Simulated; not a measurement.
# CH4FGeSi: results and run times by method

CH4FGeSi (SMILES [CH3][Ge]=[SiH]F) has 8 atoms, and is taken here as neutral and with spin multiplicity 2. A run at the CCSD(T)/def2-SVP level (98 basis functions) finished in 35 s, on 2 threads of an Intel Xeon Platinum 8259CL (Cascade Lake). Every run below took under a minute.

Neighbour distances include: Ge–Si 2.37 Å, Ge–C 2.04 Å, Si–F 1.64 Å, Si–H 1.50 Å. Single points, run with an electronic-structure code. Settings: unrestricted. Each one ran with 2 threads of an Intel Xeon Platinum 8259CL (Cascade Lake).
- MP2 (def2-TZVPP, 208 functions; 16 frozen orbitals): 17 s; energy −2504.77033 hartree, correlation energy −0.76352 hartree
- CCSD(T) (def2-SVP, 98 functions; 16 frozen orbitals): 35 s; energy −2504.13654 hartree, correlation energy −0.67630 hartree

No ratio is drawn from the two times, since the runs differ in settings.

Another geometry was used too. Neighbour distances include: Ge–Si 2.32 Å, Ge–C 2.04 Å, Si–F 1.64 Å, Si–H 1.47 Å. Single point, run with an electronic-structure code. Settings: def2-SVP (98 functions); unrestricted; no search from other starts. r²SCAN-D4 took 4.5 s on 2 threads of an Intel Xeon Platinum 8259CL (Cascade Lake). Result: energy −2506.27992 hartree.

The CCSD(T)/def2-SVP run was launched with `dft run input.yaml --threads 2 --pin off --max-ram 4350MiB --events-out events.jsonl --progress --plain --runs-dir runs`.

Each time is the wall time of a single run on a shared host, where other jobs can slow it. The program was a development build of December 2026, and later builds may differ in speed. Unless noted, its times include a search for a lower state from other starts. The results hold for the settings shown, and need not be converged.
